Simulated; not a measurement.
# C4H12BF4N: results and run times by method

C4H12BF4N has 22 atoms, and is taken here with a charge of +1 and with spin multiplicity 2. A run at the PBE0-D4/def2-TZVP level (382 basis functions) took 2.3 min, on 4 threads of an Arm Neoverse V2. Every run below took under five minutes.

Neighbour distances: B–F 1.38 to 1.43 Å, C–N 1.50 to 1.51 Å, C–H 1.10 to 1.11 Å. No bond of normal length joins C4H12N and BF4, which come within 2.04 Å. Single points, computed with an electronic-structure code. Settings: def2-TZVP (382 functions); unrestricted; no search from other starts. Each one ran with 4 threads of an Arm Neoverse V2.

| Method | Energy (hartree) | Wall time | Notes |
| --- | --- | --- | --- |
| PBE-D4 | −638.00636 | 40 s | started from an earlier run |
| PBE0-D4 | −638.00951 | 2.3 min |  |

No cost ratio is given, since the runs differ in settings.

The PBE0-D4 run was launched with `dft run in.yaml --threads 4 --pin off --events-out ev --progress --plain --max-ram 6963MiB`.

Each time is the wall time of a single run on a host shared with other jobs, which makes it rough. The times of the program are those of a development build of December 2026. Results belong to these settings; their convergence is not shown here.
